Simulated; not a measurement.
The cost of calculations on Ta36N59

The system is a supercell of composition Ta36N59 with a charge of −1 per cell. A run at the r²SCAN level (95 atoms, 1×1×1 k mesh) finished in 51 s, on 8 threads of an Arm Neoverse V2. Every run below took under a minute.

Cell: 95 atoms, edges of 11.632, 10.924 and 10.235 Å, angles of 90°, 90° and 110.8°, 12.80 Å³ per atom. Single points with forces, computed with an electronic-structure code. Settings: spin-polarised; total moment held.

Method  Basis                         k mesh         Gap (eV)  Largest force (eV/Å)  Net moment (μB)  Wall time  Hardware                                            Notes
PBEsol  PAW (an earlier set), 420 eV  2×2×2 shifted  none      0.628                 2.00             35 s       1 × NVIDIA H100 + 4 threads, AMD EPYC 7R13 (Zen 3)  started from an earlier run; also populations, field gradients and analysis of states
r²SCAN  PAW (an earlier set), 500 eV  1×1×1          none      0.477                 2.00             51 s       8 threads, Arm Neoverse V2
r²SCAN  PAW (an earlier set), 500 eV  1×1×1          none      0.477                 2.00             8.6 s      1 × NVIDIA H100 + 4 threads, AMD EPYC 7R13 (Zen 3)

No ratio to PBEsol is drawn for r²SCAN (CPU) or r²SCAN (GPU), since the runs differ in hardware or settings.

The r²SCAN (CPU) run was launched with:
    dft run input.yaml --threads 8 --pin off --max-ram 19783MiB --backend cpu --events-out ev --progress --plain --runs-dir out

Each time is the wall time of a single run on a shared host, where other jobs can slow it. Other jobs may have used the GPU too. The program was a development build of December 2026, and later builds may differ in speed. With spin, its times can include a search for a lower state. The 1×1×1 mesh is coarse, and a denser one would cost more. Results belong to these settings; their convergence is not shown here.
